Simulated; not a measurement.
# Zn24SbO23: results and run times by method

The system is a supercell of composition Zn24SbO23. A run at the r²SCAN level (48 atoms, 3×2×2 k mesh) needed 2.5 min, on 4 threads of an Intel Xeon 6975P-C (Granite Rapids).

Starting cell: 48 atoms, edges of 6.499, 9.748 and 10.411 Å, angles of 90°, 90° and 120°, 11.90 Å³ per atom. Relaxation of the atoms, computed with an electronic-structure code. Further output: populations and field gradients. Settings: plane waves to 420 eV with PAW; a 3×2×2 k mesh; spin-polarised. PBE took 6.8 min on 4 threads of an Intel Xeon 6975P-C (Granite Rapids). Result: no gap, net moment 0.49 μB.

Cell: 48 atoms, edges of 6.499, 9.748 and 10.411 Å, angles of 90°, 90° and 120°, 11.90 Å³ per atom. Its atoms' positions may differ from those above. Single point with forces, stress, populations and field gradients, computed with an electronic-structure code. Settings: plane waves to 500 eV with PAW; a 3×2×2 k mesh; spin-polarised. r²SCAN took 2.5 min on 4 threads of an Intel Xeon 6975P-C (Granite Rapids). Result: no gap, pressure 4.2 GPa, largest force 0.199 eV/Å, net moment 0.33 μB.

The r²SCAN run was launched with `dft run input.yaml --threads 4 --pin off --max-ram 10240MiB --backend cpu --events-out ev --progress --plain --runs-dir out`.

Each time is the wall time of a single run on a shared host, where other jobs can slow it. The times of the program are those of a development build of December 2026. With spin, its times can include a search for a lower state. Some runs may not have reached the lowest state. The results hold for the settings shown, and need not be converged.
